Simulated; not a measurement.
Timings for LaTe: LDA, r²SCAN and more

The system is a crystal of composition LaTe. A run at the r²SCAN level (4 atoms, 8×8×6 k mesh) took 16 s, on 2 threads of an Arm Neoverse V2. Every run below took under a minute.

Cell: 4 atoms, space group P6_3/mmc, edges of 4.458, 4.458 and 7.937 Å, angles of 90°, 90° and 120°, 34.15 Å³ per atom. Single points with forces, stress and populations, computed with an electronic-structure code. Settings: an 8×8×6 k mesh; no spin polarisation. Hardware for each run: 2 threads of an Arm Neoverse V2.

Method  Basis        Gap (eV)  Pressure (GPa)  Wall time  Notes
LDA     PAW, 420 eV  none      −3.8            7.8 s
PBEsol  PAW, 420 eV  none      −2.5            8.1 s
r²SCAN  PAW, 500 eV  none      0.3             16 s       also fields on a grid

No ratio to LDA is drawn for r²SCAN, since the runs differ in settings.

The r²SCAN run was launched with:
    dft run input.yaml --threads 2 --pin off --max-ram 2662MiB --backend cpu --events-out ev --progress --plain --runs-dir out

Times are wall-clock times, each measured once on a shared host, where other jobs can slow it. The program was a development build of December 2026, and later builds may differ in speed. The results hold for the settings shown, and need not be converged.
